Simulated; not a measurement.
# C3H4N: results and run times by method

C3H4N (SMILES [CH+]=NC=C) has 8 atoms, and is taken here with a charge of +1 and with spin multiplicity 1. A run at the CCSD(T)/def2-TZVPP level (180 basis functions) needed 40 s, on 2 threads of an Arm Neoverse V2. Every run below took under a minute.

Neighbour distances: C–N 1.14 to 1.38 Å, C–C 1.33 Å, C–H 1.08 Å. Single points, computed with an electronic-structure code. Settings: def2-TZVPP (180 functions). Hardware for each run: 2 threads of an Arm Neoverse V2.

| Method | Energy (hartree) | Correlation energy (hartree) | HOMO–LUMO gap (eV) | Wall time | Notes |
| --- | --- | --- | --- | --- | --- |
| PBE-D4 | −170.97701 | – | – | 1.6 s |  |
| r²SCAN-D4 | −171.08733 | – | – | 3.5 s |  |
| B3LYP-D4 | −171.20330 | – | – | 2.1 s |  |
| PBE0-D4 | −170.98312 | – | 6.32 | 2.2 s |  |
| ωB97M-V | −171.11951 | – | – | 7.0 s |  |
| CCSD(T) | −170.82785 | −0.69912 | – | 40 s | 4 frozen orbitals |

On like hardware and at like settings, r²SCAN-D4 took about 2.2 times as long as PBE-D4, ωB97M-V about 4.5 times and CCSD(T) about 25 times.

The CCSD(T) run was launched with `dft run in.yaml --threads 2 --pin off --events-out ev --progress --plain --max-ram 4352MiB`.

Times are wall-clock times, each measured once on a host shared with other jobs, which makes it rough. The program was a development build of December 2026, and later builds may differ in speed. Unless noted, its times include a search for a lower state from other starts. The results hold for the settings shown, and need not be converged.
